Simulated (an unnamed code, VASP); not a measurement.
How long does HSE06 take for TiS?

The system is a crystal of composition TiS. A run at the HSE06 level (2 atoms, 4×4×4 k mesh) took 34 s in the unnamed code, on 2 threads of an Arm Neoverse V2.

Cell: 2 atoms, space group Pm-3m, edges of 3.248 Å, angles of 90°, 17.13 Å³ per atom. Single points with forces and stress, computed with the unnamed code. Settings: a 4×4×4 k mesh; no spin polarisation.

Method  Basis                            Gap (eV)  Pressure (GPa)  Wall time  Hardware                    Notes
PBE     PAW with unfrozen cores, 280 eV  none      −16.5           2.8 s      1 thread, Arm Neoverse V1
HSE06   PAW, 420 eV                      none      −19.3           34 s       2 threads, Arm Neoverse V2  also bands on a path
PBE0    PAW with unfrozen cores, 270 eV  none      −19.6           48 s       1 thread, Arm Neoverse V1

No ratio to PBE is drawn for HSE06 or PBE0, since the runs differ in hardware or settings.

The starting cell is the same as above. Relaxations of cell and atoms, run with VASP 6.6.1. Settings: plane waves to 500 eV with PAW (S, Ti_sv); no spin polarisation.

Method   k mesh  Relaxed volume (Å³/atom)  Gap (eV)
RPBE-D4  8×8×8   13.74                     none
HSE06    4×4×4   14.04                     none

HSE06 includes a first relaxation with PBE.

The HSE06 (unnamed code) run was launched with:
    dft run input.yaml --threads 2 --pin off --max-ram 5632MiB --backend cpu --events-out ev --progress --plain --runs-dir out

Times are wall-clock times, each measured once on a host shared with other jobs, which makes it rough. The unnamed code was a development build of December 2026, and later builds may differ in speed. The 4×4×4 mesh is coarse, and a denser one would cost more. Results belong to these settings; their convergence is not shown here.
